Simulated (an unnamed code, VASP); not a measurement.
# Timings for LaSi15C15: PBE, PBE0 and more

The system is a supercell of composition LaSi15C15 with a charge of +2 per cell. A run at the PBE0 level (31 atoms, 1×1×1 k mesh) took 2.2 min in VASP, on one NVIDIA H100 GPU and 1 MPI rank on an AMD EPYC 7R13 (Zen 3).

Cell: 31 atoms, edges of 7.586 Å, angles of 109.5°, 10.84 Å³ per atom. Single points with forces, stress and populations, run with VASP 6.6.1. Settings: plane waves to 520 eV with PAW (C, La, Si); a 1×1×1 k mesh; spin-polarised; total moment held.

| Method | Largest force (eV/Å) | Net moment (μB) | Wall time | Hardware | Notes |
| --- | --- | --- | --- | --- | --- |
| PBE | 0.025 | 1.00 | 1.7 min | 1 MPI rank, AMD EPYC (Zen 5) |  |
| PBE0 | 0.364 | 1.00 | 2.2 min | 1 × NVIDIA H100 + 1 MPI rank, AMD EPYC 7R13 (Zen 3) | PRECFOCK = Fast |

No cost ratio is given, since the runs differ in hardware and settings. The time of PBE0 includes a first step with PBE, which took 44 s. A busy host probably lengthened the run of PBE0.

Another structure of this composition: 31 atoms, edges of 6.188, 6.188 and 10.129 Å, angles of 90°, 90° and 120°, 10.83 Å³ per atom. Single points with forces, computed with the unnamed code. Settings: spin-polarised; total moment held. Hardware for each run: one NVIDIA H100 GPU and 2 threads of an AMD EPYC 7R13 (Zen 3).

| Method | Basis | k mesh | Gap (eV) | Largest force (eV/Å) | Net moment (μB) |
| --- | --- | --- | --- | --- | --- |
| PBE | PAW (an earlier set), 420 eV | 2×2×2 shifted | none | 0.732 | 1.00 |
| r²SCAN | PAW (an earlier set), 500 eV | 1×1×1 shifted | 0.65 | 0.263 | 1.00 |

Each step of the PBE0 run was launched with `mpirun -np 1 vasp_gam > vasp.out`.

Each time is the wall time of a single run on a shared host, where other jobs can slow it. Other jobs may have used the GPU too. Gaps lie between the cell's highest filled and lowest empty level on the k mesh. The 1×1×1 and 2×2×2 meshes are coarse, and a denser one would cost more. Results belong to these settings; their convergence is not shown here.
